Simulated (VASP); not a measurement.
# How long does r²SCAN take for PF?

The system is a crystal of composition PF. A run at the r²SCAN level (2 atoms, 11×11×11 k mesh) finished in 1.7 min in VASP, with 1 MPI rank on an AMD EPYC 7R43 (Zen 3). Every run below took under five minutes.

Cell: 2 atoms, space group Pm-3m, edges of 2.941 Å, angles of 90°, 12.72 Å³ per atom. Single points, computed with VASP 6.6.1. Settings: no spin polarisation.
- LDA (plane waves to 600 eV with PAW (F, P); 6×6×6 mesh): 7.9 s with 1 MPI rank on an AMD EPYC (Zen 3); no gap, pressure −7.6 GPa
- r²SCAN (plane waves to 660 eV with PAW (F, P); 11×11×11 mesh): 1.7 min with 1 MPI rank on an AMD EPYC 7R43 (Zen 3); no gap, pressure −0.8 GPa

No ratio is drawn from the two times, since the runs differ in hardware and settings. The time of r²SCAN includes a first step with PBE, which took 21 s.

Each step of the r²SCAN run was launched with `mpirun -np 1 vasp_std > vasp.out`.

Each time is the wall time of a single run on a host shared with other jobs, which makes it rough. The results hold for the settings shown, and need not be converged.
